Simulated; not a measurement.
# What PBE0 and CCSD(T) cost for CH2BLiMg

CH2BLiMg has 6 atoms, and is taken here as neutral and with spin multiplicity 1. A run at the CCSD(T)/def2-TZVPP level (141 basis functions) took 62 s, on 1 thread of an Intel Xeon at 2.5 GHz (Skylake/Cascade Lake). Every run below took under five minutes.

Neighbour distances include: Li–Mg 2.95 Å, B–C 1.34 Å, Li–C 2.04 Å, Li–B 2.41 Å. Single points, computed with an electronic-structure code. Hardware for each run: 1 thread of an Intel Xeon at 2.5 GHz (Skylake/Cascade Lake).
- PBE0 (def2-TZVPD, 144 functions; also forces): 9.0 s; energy −271.50413 hartree, HOMO–LUMO gap 2.93 eV, dipole 3.68 D
- CCSD(T) (def2-TZVPP, 141 functions; 3 frozen orbitals): 62 s; energy −271.28584 hartree, correlation energy −0.55604 hartree

No ratio is drawn from the two times, since the runs differ in settings.

The CCSD(T)/def2-TZVPP run was launched with `dft run input.yaml --threads 1 --pin off --max-ram 2610MiB --events-out events.jsonl --progress --plain --runs-dir runs`.

Each time is the wall time of a single run on a host shared with other jobs, which makes it rough. The times of the program are those of a development build of December 2026. Unless noted, its times include a search for a lower state from other starts. Results belong to these settings; their convergence is not shown here.
